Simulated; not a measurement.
# How long does r²SCAN take for InSi2H4F?

InSi2H4F has 8 atoms, and is taken here as neutral and with spin multiplicity 1. A run at the r²SCAN-D4/def2-SVP level (96 basis functions) took 5.1 s, on 1 thread of an Intel Xeon at 2.5 GHz (Skylake/Cascade Lake). Every run below took under ten seconds.

Neighbour distances: In–Si 2.84 to 2.88 Å, In–F 2.17 Å, Si–H 1.49 to 1.51 Å. Single points, computed with an electronic-structure code. Each run used 1 thread of an Intel Xeon at 2.5 GHz (Skylake/Cascade Lake).

| Method | Basis | Energy (hartree) | HOMO–LUMO gap (eV) | Wall time | Notes |
| --- | --- | --- | --- | --- | --- |
| r²SCAN-D4 | def2-SVP (96 functions) | −870.98654 | 1.44 | 5.1 s | no search from other starts; core potential |
| HF | STO-3G (54 functions) | −6354.22680 | – | 3.3 s |  |

No cost ratio is given, since the runs differ in settings.

The r²SCAN-D4/def2-SVP run was launched with `dft run input.yaml --threads 1 --pin off --max-ram 2610MiB --events-out events.jsonl --progress --plain --runs-dir runs`.

Each time is the wall time of a single run on a shared host, where other jobs can slow it. The times of the program are those of a development build of December 2026. Unless noted, its times include a search for a lower state from other starts. The results hold for the settings shown, and need not be converged.
